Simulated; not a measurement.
# CH5NTe at 2 levels of theory: results, times and hardware

CH5NTe has 8 atoms, and is taken here as neutral and with spin multiplicity 1. A run at the r²SCAN-D4/def2-SVP level (79 basis functions) took 2.3 s, on 1 thread of an Arm Neoverse V1. Every run below took under ten seconds.

Neighbour distances: C–Te 2.09 Å, C–N 1.31 Å, Te–H 1.67 Å, N–H 1.01 to 1.02 Å. No bond of normal length joins CH3NTe, H and H, which come within 0.79 Å. Single points, run with an electronic-structure code. Each one ran with 1 thread of an Arm Neoverse V1.
- r²SCAN-D4 (def2-SVP, 79 functions; no search from other starts; core potential): 2.3 s; energy −363.73680 hartree
- HF (STO-3G, 42 functions): 0.44 s; energy −6641.01695 hartree

No ratio is drawn from the two times, since the runs differ in settings.

The r²SCAN-D4/def2-SVP run was launched with `dft run input.yaml --threads 1 --pin off --max-ram 2610MiB --events-out events.jsonl --progress --plain --runs-dir runs`.

Times are wall-clock times, each measured once on a shared host, where other jobs can slow it. The times of the program are those of a development build of December 2026. Unless noted, its times include a search for a lower state from other starts. The results hold for the settings shown, and need not be converged.
